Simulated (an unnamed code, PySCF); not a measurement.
# C4H7PS: results and run times by method

C4H7PS (SMILES CC1=C(C)[PH]1=S) has 13 atoms, and is taken here as neutral and with spin multiplicity 1. A run at the CCSD(T)/def2-SVP level (127 basis functions) finished in 28 s in the unnamed code, on 2 threads of an Intel Xeon at 2.7 GHz.

Neighbour distances include: P–S 1.94 Å, C–P 1.78 Å, C–C 1.34 to 1.48 Å, P–H 1.42 Å. Single points, computed with the unnamed code. Each run used 2 threads of an Intel Xeon at 2.7 GHz.

| Method | Basis | Energy (hartree) | Correlation energy (hartree) | Wall time | Notes |
| --- | --- | --- | --- | --- | --- |
| MP2 | def2-TZVPP (306 functions) | −894.83909 | −0.98581 | 22 s | 14 frozen orbitals |
| CCSD(T) | def2-SVP (127 functions) | −894.29512 | −0.88232 | 28 s | 14 frozen orbitals |

No cost ratio is given, since the runs differ in settings.

Another geometry was used too. Neighbour distances include: P–S 1.93 Å, C–P 1.81 Å, C–C 1.34 to 1.47 Å, P–H 1.40 Å. NMR calculation with field gradients, computed with PySCF 2.14.0 (with in-house routines). Settings: pcSseg-1 (151 functions); density fitting; PBE0. Result: mean C shielding 100.8 ppm, mean H shielding 28.68 ppm, HOMO–LUMO gap 5.94 eV.

Neighbour distances include: P–S 1.93 Å, C–P 1.81 Å, C–C 1.34 to 1.47 Å, P–H 1.40 Å. Single point, computed with the unnamed code. Settings: def2-SVP (127 functions); no search from other starts. r²SCAN-D4 took 3.6 s on 2 threads of an Intel Xeon at 2.7 GHz. Result: energy −895.64493 hartree.

The CCSD(T)/def2-SVP run was launched with `dft run input.yaml --threads 2 --pin off --max-ram 4350MiB --events-out events.jsonl --progress --plain --runs-dir runs`.

Times are wall-clock times, each measured once on a shared host, where other jobs can slow it. The times of the unnamed code are those of a development build of December 2026. Unless noted, its times include a search for a lower state from other starts. Results belong to these settings; their convergence is not shown here.
